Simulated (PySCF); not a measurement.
The cost of calculations on C5H9NO2

C5H9NO2 (SMILES CC(CC=O)C(N)=O) has 17 atoms, and is taken here as neutral and with spin multiplicity 1. An NMR calculation at the PBE0/pcSseg-1 level (181 basis functions) needed 28 s in PySCF, on 1 thread of an Arm Neoverse V2. Every run below took under a minute.

Neighbour distances include: C–O 1.20 to 1.21 Å, C–N 1.35 Å, C–C 1.50 to 1.53 Å, N–H 1.01 Å. NMR calculations with field gradients, run with PySCF 2.14.0 (with in-house routines). Settings: density fitting. Hardware for each run: 1 thread of an Arm Neoverse V2.

Method     Basis                         Mean C shielding (ppm)  Mean H shielding (ppm)  HOMO–LUMO gap (eV)  Wall time
B97-2      ANO-RCC-VDZP (157 functions)  93.5                    28.20                   5.86                44 s
BHandHLYP  pcSseg-1 (181 functions)      86.5                    28.31                   9.09                27 s
PBE0       pcSseg-1 (181 functions)      87.6                    28.09                   6.24                28 s

No ratio to B97-2/ANO-RCC-VDZP is drawn for BHandHLYP/pcSseg-1 or PBE0/pcSseg-1, since the runs differ in settings.

Times are wall-clock times, each measured once on a shared host, where other jobs can slow it. The results hold for the settings shown, and need not be converged.
